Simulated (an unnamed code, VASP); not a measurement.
# BeSc2Te4 at 2 levels of theory: results, times and hardware

The system is a crystal of composition BeSc2Te4. A relaxation of cell and atoms at the r²SCAN+rVV10 level (7 atoms, 4×4×6 k mesh) took 94 s in the unnamed code, on 4 threads of an Arm Neoverse V1.

Starting cell: 7 atoms, space group Cmmm, edges of 7.009, 7.009 and 3.920 Å, angles of 90°, 90° and 107.5°, 26.24 Å³ per atom. Relaxation of cell and atoms, computed with the unnamed code. Settings: plane waves to 500 eV with PAW; a 4×4×6 k mesh; no spin polarisation. r²SCAN+rVV10 took 94 s on 4 threads of an Arm Neoverse V1. Result: relaxed volume 27.00 Å³/atom, no gap.

The cell is the same as at the start above. Single point with forces and stress, run with VASP 6.6.1. Settings: plane waves to 600 eV with PAW (Be, Sc_sv, Te); a 4×4×6 k mesh; no spin polarisation; PBEsol. Result: no gap, pressure 0.2 GPa.

The r²SCAN+rVV10 run was launched with `dft run input.yaml --threads 4 --pin off --max-ram 4608MiB --backend cpu --events-out ev --progress --plain --runs-dir out`.

Times are wall-clock times, each measured once on a host shared with other jobs, which makes it rough. The unnamed code was a development build of December 2026, and later builds may differ in speed. Results belong to these settings; their convergence is not shown here.
